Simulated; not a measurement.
# How long does r²SCAN take for CH6AlGaGe?

CH6AlGaGe has 10 atoms, and is taken here as neutral and with spin multiplicity 1. A run at the r²SCAN-D4/def2-SVP level (126 basis functions) took 2.6 s, on 2 threads of an Arm Neoverse V2.

Neighbour distances include: Ga–Ge 2.71 Å, Al–Ge 2.46 Å, Ge–C 2.05 Å, Al–H 1.56 to 1.57 Å. No bond of normal length joins CH5AlGaGe and H, which come within 2.08 Å. Single points, run with an electronic-structure code. Hardware for each run: 2 threads of an Arm Neoverse V2.

| Method | Basis | Energy (hartree) | Wall time | Notes |
| --- | --- | --- | --- | --- |
| r²SCAN-D4 | def2-SVP (126 functions) | −4285.27236 | 2.6 s | no search from other starts |
| HF | STO-3G (56 functions) | −4232.36920 | 1.7 s |  |

No cost ratio is given, since the runs differ in settings.

The r²SCAN-D4/def2-SVP run was launched with `dft run input.yaml --threads 2 --pin off --max-ram 4350MiB --events-out events.jsonl --progress --plain --runs-dir runs`.

Each time is the wall time of a single run on a shared host, where other jobs can slow it. The program was a development build of December 2026, and later builds may differ in speed. Unless noted, its times include a search for a lower state from other starts. The results hold for the settings shown, and need not be converged.
